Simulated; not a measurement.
# Timings for C2H6OSi: BHLYP and LC-ωPBE

C2H6OSi has 10 atoms, and is taken here as neutral and with spin multiplicity 3, which need not be its ground state. A run at the LC-ωPBE/def2-TZVP level (166 basis functions) needed 14 s, on 2 threads of an Arm Neoverse V2. Every run below took under a minute.

Neighbour distances include: Si–O 1.67 Å, Si–C 1.87 to 2.27 Å, C–O 1.45 Å, C–C 1.55 Å. Single points with forces, run with an electronic-structure code. Settings: unrestricted. Hardware for each run: 2 threads of an Arm Neoverse V2.

| Method | Basis | Energy (hartree) | Dipole (D) | Wall time |
| --- | --- | --- | --- | --- |
| BHLYP-D3(BJ) | def2-mTZVPP (119 functions) | −444.28958 | 3.82 | 6.0 s |
| LC-ωPBE | def2-TZVP (166 functions) | −444.19508 | 3.78 | 14 s |

No ratio is drawn from the two times, since the runs differ in settings.

The LC-ωPBE/def2-TZVP run was launched with `dft run in.yaml --threads 2 --pin off --events-out ev --progress --plain --max-ram 4352MiB`.

Each time is the wall time of a single run on a shared host, where other jobs can slow it. The times of the program are those of a development build of December 2026. Unless noted, its times include a search for a lower state from other starts. Results belong to these settings; their convergence is not shown here.
